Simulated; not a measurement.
Timings for SiNH6O3Cl: PBE and B3LYP

SiNH6O3Cl has 12 atoms, and is taken here as neutral and with spin multiplicity 1. A geometry optimisation at the B3LYP-D4/def2-SVP level (122 basis functions) needed 30 s, on 4 threads of an Arm Neoverse V1. Every run below took under a minute.

Neighbour distances at the start include: Si–O 1.65 to 1.66 Å, Si–N 1.78 Å, Cl–H 1.34 Å, O–H 0.97 Å. No bond of normal length joins SiNH5O3 and HCl, which come within 2.24 Å. Geometry optimisation, computed with an electronic-structure code. Settings: def2-SVP (122 functions). B3LYP-D4 took 30 s on 4 threads of an Arm Neoverse V1. Result: energy −1033.51406 hartree, dipole 2.83 D.

Neighbour distances at the start include: Si–O 1.66 to 1.68 Å, Si–N 1.79 Å, Cl–H 1.34 Å, O–H 0.97 to 1.01 Å. No bond of normal length joins SiNH5O3 and HCl, which come within 2.25 Å. Geometry optimisation, computed with an electronic-structure code. Settings: def2-SVP (122 functions). PBE-D4 took 25 s on 4 threads of an Arm Neoverse V2. Result: energy −1032.83023 hartree, dipole 3.86 D.

The B3LYP-D4 run was launched with:
    dft run input.yaml --threads 4 --pin off --max-ram 5120MiB --backend cpu --events-out ev --progress --plain --runs-dir out

Times are wall-clock times, each measured once on a host shared with other jobs, which makes it rough. The program was a development build of December 2026, and later builds may differ in speed. Unless noted, its times include a search for a lower state from other starts. Results belong to these settings; their convergence is not shown here.
